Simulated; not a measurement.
Mo3O9 at 3 levels of theory: results, times and hardware

Mo3O9 has 12 atoms, and is taken here with a charge of −1 and with spin multiplicity 2. A run at the PBE0-D4/def2-SVP level (219 basis functions) needed 23 s, on 4 threads of an Arm Neoverse V2, building on an earlier run. Every run below took under a minute.

Neighbour distances: Mo–Mo 2.78 to 2.80 Å, Mo–O 1.70 to 1.97 Å, O–O 1.48 Å. Single points, computed with an electronic-structure code. Settings: def2-SVP (219 functions); unrestricted; no search from other starts; core potential; started from an earlier run. Hardware for each run: 4 threads of an Arm Neoverse V2.

Method     Energy (hartree)  Wall time  Notes
PBE-D4     −881.04929        12 s       also forces
r²SCAN-D4  −881.36360        33 s
PBE0-D4    −880.75483        23 s

No ratio to PBE-D4 is drawn for r²SCAN-D4 or PBE0-D4, since the runs differ in settings.

The PBE0-D4 run was launched with:
    dft run in.yaml --threads 4 --pin off --events-out ev --progress --plain --max-ram 6963MiB

Each time is the wall time of a single run on a shared host, where other jobs can slow it. The program was a development build of December 2026, and later builds may differ in speed. The results hold for the settings shown, and need not be converged.
